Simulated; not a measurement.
Timings for BNH2Cl: PBE, CCSD(T) and more

BNH2Cl has 5 atoms, and is taken here with a charge of −1 and with spin multiplicity 1. A run at the CCSD(T)/def2-TZVPP level (132 basis functions) took 14 s, on 1 thread of an Intel Xeon Platinum 8259CL (Cascade Lake). Every run below took under a minute.

Neighbour distances: B–Cl 2.01 Å, B–N 1.44 Å, N–H 1.01 to 1.02 Å. Single points, computed with an electronic-structure code. Settings: def2-TZVPP (132 functions). Each one ran with 1 thread of an Intel Xeon Platinum 8259CL (Cascade Lake).

Method   Energy (hartree)  Correlation energy (hartree)  Wall time  Notes
BLYP     −541.04710        –                             1.8 s
PBE      −540.78237        –                             1.7 s
r²SCAN   −540.99797        –                             3.3 s
HF       −539.84671        –                             1.2 s
B3LYP    −541.10175        –                             2.3 s
PBE0-D4  −540.82739        –                             2.2 s
ωB97M-V  −541.02470        –                             6.3 s
B2PLYP   −540.87824        –                             3.9 s      7 frozen orbitals
MP2      −540.35819        −0.51148                      2.0 s      7 frozen orbitals
RPA@PBE  −540.65560        −0.84120                      3.6 s      7 frozen orbitals
CCSD(T)  −540.41287        −0.56616                      14 s       7 frozen orbitals

At the same numerical settings on the same kind of machine, B2PLYP took about 2.3 times as long as PBE, MP2 about 1.2 times and RPA@PBE about 2.1 times. No ratio to PBE is drawn for CCSD(T), since the runs differ in settings. MP2 gives 90 % of the correlation energy of CCSD(T).

The CCSD(T) run was launched with:
    dft run molecule.yaml --threads 1 --pin off --max-ram 3480MiB --events-out events.jsonl --progress --plain --runs-dir runs

Each time is the wall time of a single run on a host shared with other jobs, which makes it rough. The times of the program are those of a development build of December 2026. Unless noted, its times include a search for a lower state from other starts. The results hold for the settings shown, and need not be converged.
